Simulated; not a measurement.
# How long does CCSD(T) take for LiBH2Te?

LiBH2Te has 5 atoms, and is taken here as neutral and with spin multiplicity 1. A run at the CCSD(T)/def2-TZVPP level (128 basis functions) finished in 11 s, on 2 threads of an Arm Neoverse V1. Every run below took under a minute.

Neighbour distances: B–Te 1.94 Å, Li–Te 2.63 Å, B–H 1.18 Å, Li–H 1.63 Å. Single points, computed with an electronic-structure code. Settings: def2-TZVPP (128 functions); core potential. Hardware for each run: 2 threads of an Arm Neoverse V1.

| Method | Energy (hartree) | Correlation energy (hartree) | HOMO–LUMO gap (eV) | Wall time | Notes |
| --- | --- | --- | --- | --- | --- |
| PBE-D4 | −301.47900 | – | – | 1.4 s |  |
| r²SCAN-D4 | −301.62986 | – | – | 2.5 s |  |
| B3LYP-D4 | −301.65848 | – | – | 1.8 s |  |
| PBE0-D4 | −301.50068 | – | 3.48 | 1.6 s |  |
| ωB97M-V | −301.48504 | – | – | 7.0 s |  |
| CCSD(T) | −300.87849 | −0.64427 | – | 11 s | 5 frozen orbitals |

With matching settings and hardware, r²SCAN-D4 took about 1.9 times as long as PBE-D4, ωB97M-V about 5.2 times and CCSD(T) about 8.2 times.

The CCSD(T) run was launched with `dft run in.yaml --threads 2 --pin off --events-out ev --progress --plain --max-ram 4352MiB`.

Each time is the wall time of a single run on a host shared with other jobs, which makes it rough. The program was a development build of December 2026, and later builds may differ in speed. Unless noted, its times include a search for a lower state from other starts. The results hold for the settings shown, and need not be converged.
